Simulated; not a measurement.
# How long does CCSD(T) take for Na3H3?

Na3H3 has 6 atoms, and is taken here as neutral and with spin multiplicity 3, which need not be its ground state. A run at the CCSD(T)/def2-TZVPP level (138 basis functions) finished in 70 s, on 4 threads of an Arm Neoverse V2, building on an earlier run. Every run below took under five minutes.

Neighbour distances: Na–Na 3.77 to 4.07 Å, Na–H 2.03 Å, H–H 0.75 Å. No bond of normal length joins Na3H and H2, which come within 3.21 Å. Single points, computed with an electronic-structure code. Settings: unrestricted; no search from other starts; started from an earlier run. Each one ran with 4 threads of an Arm Neoverse V2.

| Method | Basis | Energy (hartree) | Correlation energy (hartree) | Wall time | Notes |
| --- | --- | --- | --- | --- | --- |
| PBE-D4 | def2-TZVP (114 functions) | −488.26101 | – | 1.6 s |  |
| r²SCAN-D4 | def2-TZVP (114 functions) | −488.51585 | – | 3.6 s |  |
| B3LYP-D4 | def2-TZVP (114 functions) | −488.67144 | – | 1.8 s |  |
| HSE06-D4 | def2-TZVP (114 functions) | −488.28940 | – | 2.0 s |  |
| ωB97M-V | def2-TZVP (114 functions) | −488.52724 | – | 7.5 s |  |
| MP2 | def2-TZVP (114 functions) | −487.79426 | −0.54601 | 0.80 s | 3 frozen orbitals |
| RPA@PBE | def2-TZVP (114 functions) | −488.11973 | −0.89226 | 2.2 s | 3 frozen orbitals |
| CCSD(T) | def2-TZVPP (138 functions) | −487.84551 | −0.59657 | 70 s | 3 frozen orbitals |

No ratio to PBE-D4/def2-TZVP is drawn for the higher levels, because of different settings or a start from an earlier run.

The CCSD(T)/def2-TZVPP run was launched with `dft run in.yaml --threads 4 --pin off --events-out ev --progress --plain --max-ram 3916MiB`.

Each time is the wall time of a single run on a shared host, where other jobs can slow it. The times of the program are those of a development build of December 2026. The results hold for the settings shown, and need not be converged.
